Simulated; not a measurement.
# How long does PBE0 take for CHCrF3?

CHCrF3 has 6 atoms, and is taken here with a charge of +1 and with spin multiplicity 2. A run at the PBE0-D4/def2-TZVP level (175 basis functions) needed 20 s, on 4 threads of an Intel Xeon at 2.5 GHz, building on an earlier run. Every run below took under a minute.

Neighbour distances: Cr–F 1.70 Å, Cr–C 1.57 Å, C–H 1.10 Å. Single points, run with an electronic-structure code. Settings: def2-TZVP (175 functions); unrestricted; no search from other starts; started from an earlier run. Each run used 4 threads of an Intel Xeon at 2.5 GHz.
- PBE-D4: 16 s; energy −1381.97754 hartree
- r²SCAN-D4: 42 s; energy −1382.33600 hartree
- PBE0-D4: 20 s; energy −1381.89400 hartree

No ratio to PBE-D4 is drawn for r²SCAN-D4 or PBE0-D4, because of a start from an earlier run.

The PBE0-D4 run was launched with `dft run in.yaml --threads 4 --pin off --events-out ev --progress --plain --max-ram 3916MiB`.

Each time is the wall time of a single run on a shared host, where other jobs can slow it. The program was a development build of December 2026, and later builds may differ in speed. Results belong to these settings; their convergence is not shown here.
